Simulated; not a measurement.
# What LDA and CCSD(T) cost for CH7NO3Zr

CH7NO3Zr (SMILES C[NH][Zr]([OH])([OH])[OH]) has 13 atoms, and is taken here as neutral and with spin multiplicity 1. A run at the CCSD(T)/def2-TZVPP level (309 basis functions) needed 9.1 min, on 8 threads of an Arm Neoverse V2. Every run below took under ten minutes.

Neighbour distances include: Zr–O 1.94 to 1.95 Å, Zr–N 2.03 Å, C–N 1.45 Å, O–H 0.95 Å. Single points, run with an electronic-structure code. Settings: def2-TZVPP (309 functions); core potential.

| Method | Energy (hartree) | Correlation energy (hartree) | HOMO–LUMO gap (eV) | Dipole (D) | Wall time | Hardware | Notes |
| --- | --- | --- | --- | --- | --- | --- | --- |
| LDA | −367.62138 | – | 4.40 | – | 1.9 s | 8 threads, Arm Neoverse V2 |  |
| BLYP-D4 | −370.09932 | – | 4.27 | – | 1.9 s | 8 threads, Arm Neoverse V2 |  |
| B97M-V | −370.10738 | – | 4.78 | – | 8.0 s | 8 threads, Arm Neoverse V2 |  |
| r²SCAN-D4 | −370.04076 | – | 5.05 | 0.43 | 4.0 s | 8 threads, Arm Neoverse V2 | also forces |
| CAM-B3LYP-D4 | −370.03433 | – | 8.33 | – | 3.0 s | 8 threads, Arm Neoverse V2 |  |
| HSE06-D4 | −369.79852 | – | 5.65 | – | 3.0 s | 8 threads, Arm Neoverse V2 |  |
| PBE0-D4 | −369.81573 | – | 6.38 | – | 2.7 s | 8 threads, Arm Neoverse V2 |  |
| PBE-QIDH | −369.70981 | – | – | – | 4.9 s | 8 threads, Arm Neoverse V2 | 5 frozen orbitals |
| MP2 | −369.36507 | −1.47317 | – | – | 7.0 s | 4 threads, Arm Neoverse V2 | 5 frozen orbitals |
| RPA@PBE | −370.06058 | −2.25910 | – | – | 7.0 s | 8 threads, Arm Neoverse V2 | 5 frozen orbitals |
| CCSD(T) | −369.43951 | −1.54761 | – | – | 9.1 min | 8 threads, Arm Neoverse V2 | 5 frozen orbitals |

On like hardware and at like settings, PBE-QIDH took about 2.6 times as long as LDA, RPA@PBE about 3.7 times and CCSD(T) about 290 times. No ratio to LDA is drawn for r²SCAN-D4 or MP2, since the runs differ in hardware or settings. MP2 gives 95 % of the correlation energy of CCSD(T).

The CCSD(T) run was launched with `dft run in.yaml --threads 8 --pin off --events-out ev --progress --plain --max-ram 18278MiB`.

Each time is the wall time of a single run on a shared host, where other jobs can slow it. The times of the program are those of a development build of December 2026. Unless noted, its times include a search for a lower state from other starts. The results hold for the settings shown, and need not be converged.
